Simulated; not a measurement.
# How long does r²SCAN take for CrBr2?

The system is a crystal of composition CrBr2. A relaxation of cell and atoms at the r²SCAN level (6 atoms, 4×4×8 k mesh) finished in 3.3 min, on 1 thread of a virtual AMD Turin (Zen 5).

Starting cell: 6 atoms, space group P4_2/mnm, edges of 6.742, 6.742 and 3.748 Å, angles of 90°, 28.39 Å³ per atom. Relaxations of cell and atoms, run with an electronic-structure code. Further output: populations. Settings: spin-polarised.
- PBE-D3(BJ) (plane waves to 420 eV with PAW; 6×6×10 mesh): 7.3 min on 1 thread of an Arm Neoverse V2; relaxed volume 25.22 Å³/atom, no gap, net moment 8.00 μB
- r²SCAN (plane waves to 500 eV with PAW; 4×4×8 mesh): 3.3 min on 1 thread of a virtual AMD Turin (Zen 5); relaxed volume 28.32 Å³/atom, gap 0.96 eV, net moment 8.00 μB

No ratio is drawn from the two times, since the runs differ in hardware and settings.

The r²SCAN run was launched with `dft run input.yaml --threads 1 --pin off --max-ram 3072MiB --backend cpu --events-out ev --progress --plain --runs-dir out`.

Each time is the wall time of a single run on a shared host, where other jobs can slow it. The program was a development build of December 2026, and later builds may differ in speed. With spin, its times can include a search for a lower state. Gaps are read on the k mesh, which can miss the band edges. Some runs may not have reached the lowest state. Results belong to these settings; their convergence is not shown here.
